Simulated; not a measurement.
# C2H6FIn: results and run times by method

C2H6FIn has 10 atoms, and is taken here as neutral and with spin multiplicity 1. A run at the r²SCAN-D4/def2-SVP level (98 basis functions) finished in 1.9 s, on 2 threads of an Arm Neoverse V1. Every run below took under ten seconds.

Neighbour distances: In–C 2.28 to 2.71 Å, C–F 1.46 to 1.53 Å, In–H 1.71 Å, C–H 1.09 to 1.11 Å. Single points, run with an electronic-structure code. Each one ran with 2 threads of an Arm Neoverse V1.

| Method | Basis | Energy (hartree) | Wall time | Notes |
| --- | --- | --- | --- | --- |
| r²SCAN-D4 | def2-SVP (98 functions) | −369.40255 | 1.9 s | no search from other starts; core potential |
| HF | STO-3G (48 functions) | −5859.02977 | 0.40 s |  |

No ratio is drawn from the two times, since the runs differ in settings.

The r²SCAN-D4/def2-SVP run was launched with `dft run input.yaml --threads 2 --pin off --max-ram 4350MiB --events-out events.jsonl --progress --plain --runs-dir runs`.

Times are wall-clock times, each measured once on a host shared with other jobs, which makes it rough. The program was a development build of December 2026, and later builds may differ in speed. Unless noted, its times include a search for a lower state from other starts. Results belong to these settings; their convergence is not shown here.
